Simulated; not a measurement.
What HF and r²SCAN cost for LiAlSeO

LiAlSeO has 4 atoms, and is taken here as neutral and with spin multiplicity 1. A run at the r²SCAN-D4/def2-SVP level (73 basis functions) finished in 1.5 s, on 2 threads of an AMD EPYC 7R43 (Zen 3). Every run below took under ten seconds.

Neighbour distances: Al–Se 2.27 Å, Li–Se 2.32 Å, Al–O 1.57 Å, Li–Al 2.81 Å. Single points, computed with an electronic-structure code. Hardware for each run: 2 threads of an AMD EPYC 7R43 (Zen 3).

Method     Basis                    Energy (hartree)  Wall time  Notes
r²SCAN-D4  def2-SVP (73 functions)  −2726.30976       1.5 s      no search from other starts
HF         STO-3G (37 functions)    −2693.78568       0.30 s

No ratio is drawn from the two times, since the runs differ in settings.

The r²SCAN-D4/def2-SVP run was launched with:
    dft run input.yaml --threads 2 --pin off --max-ram 4350MiB --events-out events.jsonl --progress --plain --runs-dir runs

Each time is the wall time of a single run on a host shared with other jobs, which makes it rough. The program was a development build of December 2026, and later builds may differ in speed. Unless noted, its times include a search for a lower state from other starts. Results belong to these settings; their convergence is not shown here.
